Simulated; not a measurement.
# Mg16CO16: results and run times by method

The system is a supercell of composition Mg16CO16 with a charge of −1 per cell. A run at the HSE06 level (33 atoms, 1×1×1 shifted k mesh) finished in 54 s, on 8 threads of an Intel Xeon Platinum 8259CL (Cascade Lake), building on an earlier run.

Cell: 33 atoms, edges of 7.369 Å, angles of 109.5°, 9.33 Å³ per atom. Single points with forces, computed with an electronic-structure code. Settings: a 1×1×1 shifted k mesh; spin-polarised; total moment held. Each one ran with 8 threads of an Intel Xeon Platinum 8259CL (Cascade Lake).

| Method | Basis | Gap (eV) | Largest force (eV/Å) | Net moment (μB) | Wall time | Notes |
| --- | --- | --- | --- | --- | --- | --- |
| LDA | PAW (an earlier set), 420 eV | 0.23 | 0.450 | 1.00 | 4.5 s |  |
| PBE | PAW (an earlier set), 550 eV | 0.52 | 0.026 | 1.00 | 7.1 s |  |
| r²SCAN | PAW (an earlier set), 500 eV | 1.09 | 0.133 | 1.00 | 8.7 s |  |
| HSE06 | PAW (an earlier set), 420 eV | 2.07 | 0.528 | 1.00 | 54 s | started from an earlier run; also populations, field gradients and analysis of states |

No ratio to PBE is drawn for r²SCAN or HSE06, since the runs differ in settings. From LDA to HSE06 the gap goes from 0.23 to 2.07 eV.

The HSE06 run was launched with `dft run input.yaml --threads 8 --pin off --max-ram 19783MiB --backend cpu --events-out ev --progress --plain --runs-dir out`.

Times are wall-clock times, each measured once on a shared host, where other jobs can slow it. The times of the program are those of a development build of December 2026. With spin, its times can include a search for a lower state. Gaps lie between the cell's highest filled and lowest empty level on the k mesh. The 1×1×1 mesh is coarse, and a denser one would cost more. The results hold for the settings shown, and need not be converged.
